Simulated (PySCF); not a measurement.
# What ωB97X-D and PBE0 cost for C8H9F

C8H9F (SMILES CC1=CC2(C=C1)CC2F) has 18 atoms, and is taken here as neutral and with spin multiplicity 1. An NMR calculation at the PBE0/pcSseg-1 level (198 basis functions) took 56 s in PySCF, on 1 thread of an Arm Neoverse N1. Every run below took under five minutes.

Neighbour distances: C–F 1.35 Å, C–C 1.35 to 1.53 Å, C–H 1.09 to 1.10 Å. NMR calculations, computed with PySCF 2.14.0 (with in-house routines). Settings: pcSseg-1 (198 functions); density fitting. Hardware for each run: 1 thread of an Arm Neoverse N1.

| Method | Mean C shielding (ppm) | Mean H shielding (ppm) | HOMO–LUMO gap (eV) | Wall time | Notes |
| --- | --- | --- | --- | --- | --- |
| PBE0 | 92.0 | 27.30 | 5.60 | 56 s | continuum solvent, water; also field gradients |
| ωB97X-D | 92.4 | 27.67 | 9.11 | 66 s |  |

No cost ratio is given, since the runs differ in settings.

Each time is the wall time of a single run on a host shared with other jobs, which makes it rough. Results belong to these settings; their convergence is not shown here.
